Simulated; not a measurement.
# C4H11BGe: results and run times by method

C4H11BGe (SMILES [GeH3][BH]C1CCC1) has 17 atoms, and is taken here as neutral and with spin multiplicity 1. A run at the CCSD(T)/def2-SVP level (157 basis functions) took 14 s, on 4 threads of an Intel Xeon 6975P-C (Granite Rapids).

Neighbour distances include: B–Ge 2.07 Å, C–C 1.55 to 1.57 Å, B–C 1.55 Å, Ge–H 1.55 to 1.56 Å. Single points, run with an electronic-structure code. Hardware for each run: 4 threads of an Intel Xeon 6975P-C (Granite Rapids).
- MP2 (def2-TZVPP, 357 functions; 14 frozen orbitals): 7.2 s; energy −2258.97223 hartree, correlation energy −1.04509 hartree
- CCSD(T) (def2-SVP, 157 functions; 14 frozen orbitals): 14 s; energy −2258.44987 hartree, correlation energy −0.97946 hartree

No ratio is drawn from the two times, since the runs differ in settings.

Another geometry was used too. Neighbour distances include: B–Ge 2.01 Å, C–C 1.53 to 1.55 Å, B–C 1.56 Å, Ge–H 1.50 Å. Single point, run with an electronic-structure code. Settings: def2-SVP (157 functions); no search from other starts. r²SCAN-D4 took 1.2 s on 4 threads of an Intel Xeon 6975P-C (Granite Rapids). Result: energy −2260.31035 hartree.

The CCSD(T)/def2-SVP run was launched with `dft run input.yaml --threads 4 --pin off --max-ram 7830MiB --events-out events.jsonl --progress --plain --runs-dir runs`.

Each time is the wall time of a single run on a shared host, where other jobs can slow it. The program was a development build of December 2026, and later builds may differ in speed. Unless noted, its times include a search for a lower state from other starts. The results hold for the settings shown, and need not be converged.
